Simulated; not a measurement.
C2H6FO: results and run times by method

C2H6FO has 10 atoms, and is taken here with a charge of −1 and with spin multiplicity 1. A run at the CCSD(T)/def2-TZVPPD level (256 basis functions) finished in 4.1 min, on 4 threads of an Arm Neoverse N1. Every run below took under five minutes.

Neighbour distances: C–F 1.42 Å, C–C 1.49 Å, O–H 0.96 Å, C–H 1.09 to 1.11 Å. No bond of normal length joins C2H5F and HO, which come within 1.92 Å. The geometry need not be a minimum. Single points, run with an electronic-structure code. Each one ran with 4 threads of an Arm Neoverse N1.

Method     Basis                        Energy (hartree)  Correlation energy (hartree)  HOMO–LUMO gap (eV)  Wall time  Notes
BLYP-D4    def2-TZVPPD (256 functions)  −254.94645        –                             –                   3.3 s
PBE-D4     def2-TZVPPD (256 functions)  −254.71458        –                             –                   2.9 s
B97M-V     def2-TZVPPD (256 functions)  −254.93171        –                             –                   12 s
r²SCAN-D4  def2-TZVPPD (256 functions)  −254.86255        –                             –                   5.5 s
HF         STO-3G (26 functions)        −249.83279        –                             –                   0.10 s
B3LYP-D4   def2-TZVPPD (256 functions)  −255.01585        –                             –                   3.6 s
PBE0-D4    def2-TZVPPD (256 functions)  −254.71807        –                             4.14                3.5 s
ωB97M-V    def2-TZVPPD (256 functions)  −254.89365        –                             –                   11 s
B2PLYP     def2-TZVPPD (256 functions)  −254.81888        –                             –                   8.5 s      4 frozen orbitals
MP2        def2-QZVPPD (456 functions)  −254.56502        −0.96145                      –                   33 s       4 frozen orbitals
RPA@PBE    def2-TZVPPD (256 functions)  −254.96183        −1.41882                      –                   10 s       4 frozen orbitals
CCSD(T)    def2-TZVPPD (256 functions)  −254.54647        −0.95325                      –                   4.1 min    4 frozen orbitals

On like hardware and at like settings, B2PLYP/def2-TZVPPD took about 3.0 times as long as PBE-D4/def2-TZVPPD, RPA@PBE/def2-TZVPPD about 3.5 times and CCSD(T)/def2-TZVPPD about 86 times. No ratio to PBE-D4/def2-TZVPPD is drawn for MP2/def2-QZVPPD, since the runs differ in settings.

The CCSD(T)/def2-TZVPPD run was launched with:
    dft run in.yaml --threads 4 --pin off --events-out ev --progress --plain --max-ram 9574MiB

Each time is the wall time of a single run on a shared host, where other jobs can slow it. The program was a development build of December 2026, and later builds may differ in speed. Unless noted, its times include a search for a lower state from other starts. Results belong to these settings; their convergence is not shown here.
